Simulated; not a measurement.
# C8H14O2: results and run times by method

C8H14O2 has 24 atoms, and is taken here with a charge of +1 and with spin multiplicity 2. A run at the B3LYP-D3(BJ)/cc-pVDZ level (210 basis functions) finished in 13 s, on 4 threads of an AMD EPYC 7R13 (Zen 3). Every run below took under five minutes.

Neighbour distances: C–O 1.21 Å, C–C 1.50 to 1.53 Å, C–H 1.09 to 1.10 Å. Single point, run with an electronic-structure code. Settings: cc-pVDZ (210 functions); unrestricted. B3LYP-D3(BJ) took 13 s on 4 threads of an AMD EPYC 7R13 (Zen 3). Result: energy −463.46868 hartree.

Another geometry was used too. Neighbour distances: C–O 1.21 to 1.25 Å, C–C 1.47 to 1.57 Å, C–H 1.03 to 1.16 Å. The geometry need not be a minimum. Single point, computed with an electronic-structure code. Settings: def2-mTZVPP (270 functions); unrestricted. ωB97X took 3.7 min on 4 threads of an AMD EPYC 7R13 (Zen 3). Result: energy −463.41359 hartree.

The B3LYP-D3(BJ)/cc-pVDZ run was launched with `dft run in.yaml --threads 4 --pin off --events-out ev --progress --plain --max-ram 63488MiB --backend cpu`.

Times are wall-clock times, each measured once on a host shared with other jobs, which makes it rough. The program was a development build of December 2026, and later builds may differ in speed. Unless noted, its times include a search for a lower state from other starts. Results belong to these settings; their convergence is not shown here.
